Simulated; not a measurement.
# CH5GaOTe at 2 levels of theory: results, times and hardware

CH5GaOTe (SMILES C[Te+]1[O][GaH2-]1) has 9 atoms, and is taken here as neutral and with spin multiplicity 1. A run at the r²SCAN-D4/def2-SVP level (111 basis functions) finished in 2.1 s, on 2 threads of an Arm Neoverse V2.

Neighbour distances include: Ga–Te 2.75 Å, Te–O 2.01 Å, C–Te 2.16 Å, Ga–O 1.78 Å. Single points, run with an electronic-structure code. Hardware for each run: 2 threads of an Arm Neoverse V2.
- r²SCAN-D4 (def2-SVP, 111 functions; no search from other starts; core potential): 2.1 s; energy −2308.89130 hartree
- HF (STO-3G, 60 functions): 0.56 s; energy −8562.16437 hartree

No cost ratio is given, since the runs differ in settings.

The r²SCAN-D4/def2-SVP run was launched with `dft run input.yaml --threads 2 --pin off --max-ram 4350MiB --events-out events.jsonl --progress --plain --runs-dir runs`.

Times are wall-clock times, each measured once on a host shared with other jobs, which makes it rough. The times of the program are those of a development build of December 2026. Unless noted, its times include a search for a lower state from other starts. Results belong to these settings; their convergence is not shown here.
